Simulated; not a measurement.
# CH5SSi at 6 levels of theory: results, times and hardware

CH5SSi (SMILES [SiH2]=C[SH2+]) has 8 atoms, and is taken here with a charge of +1 and with spin multiplicity 1. A run at the CCSD(T)/def2-TZVPP level (185 basis functions) finished in 39 s, on 2 threads of an Arm Neoverse V1. Every run below took under a minute.

Neighbour distances include: C–S 1.72 Å, Si–C 1.72 Å, S–H 1.36 Å, Si–H 1.47 Å. Single points, run with an electronic-structure code. Settings: def2-TZVPP (185 functions). Each run used 2 threads of an Arm Neoverse V1.

| Method | Energy (hartree) | Correlation energy (hartree) | HOMO–LUMO gap (eV) | Wall time | Notes |
| --- | --- | --- | --- | --- | --- |
| PBE-D4 | −728.11804 | – | – | 2.1 s |  |
| r²SCAN-D4 | −728.41156 | – | – | 4.7 s |  |
| B3LYP-D4 | −728.54351 | – | – | 2.8 s |  |
| PBE0-D4 | −728.18314 | – | 5.71 | 3.9 s |  |
| ωB97M-V | −728.41698 | – | – | 11 s |  |
| CCSD(T) | −727.47993 | −0.52202 | – | 39 s | 11 frozen orbitals |

On like hardware and at like settings, r²SCAN-D4 took about 2.2 times as long as PBE-D4, ωB97M-V about 5.1 times and CCSD(T) about 19 times.

The CCSD(T) run was launched with `dft run in.yaml --threads 2 --pin off --events-out ev --progress --plain --max-ram 4352MiB`.

Times are wall-clock times, each measured once on a host shared with other jobs, which makes it rough. The program was a development build of December 2026, and later builds may differ in speed. Unless noted, its times include a search for a lower state from other starts. The results hold for the settings shown, and need not be converged.
